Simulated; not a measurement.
# What HF and r²SCAN cost for Si3H3F2

Si3H3F2 (SMILES F[Si+]=[SiH][SiH2]F) has 8 atoms, and is taken here with a charge of +1 and with spin multiplicity 1. A run at the r²SCAN-D4/def2-SVP level (97 basis functions) took 6.3 s, on 1 thread of an AMD EPYC (Zen 3). Every run below took under ten seconds.

Neighbour distances: Si–Si 2.34 to 2.40 Å, Si–F 1.61 to 1.62 Å, Si–H 1.46 to 1.48 Å. Single points, computed with an electronic-structure code. Hardware for each run: 1 thread of an AMD EPYC (Zen 3).
- r²SCAN-D4 (def2-SVP, 97 functions; no search from other starts): 6.3 s; energy −1069.08148 hartree, HOMO–LUMO gap 1.07 eV
- HF (STO-3G, 40 functions): 1.1 s; energy −1054.43983 hartree

No cost ratio is given, since the runs differ in settings.

The r²SCAN-D4/def2-SVP run was launched with `dft run input.yaml --threads 1 --pin off --max-ram 2610MiB --events-out events.jsonl --progress --plain --runs-dir runs`.

Each time is the wall time of a single run on a shared host, where other jobs can slow it. The program was a development build of December 2026, and later builds may differ in speed. Unless noted, its times include a search for a lower state from other starts. Results belong to these settings; their convergence is not shown here.
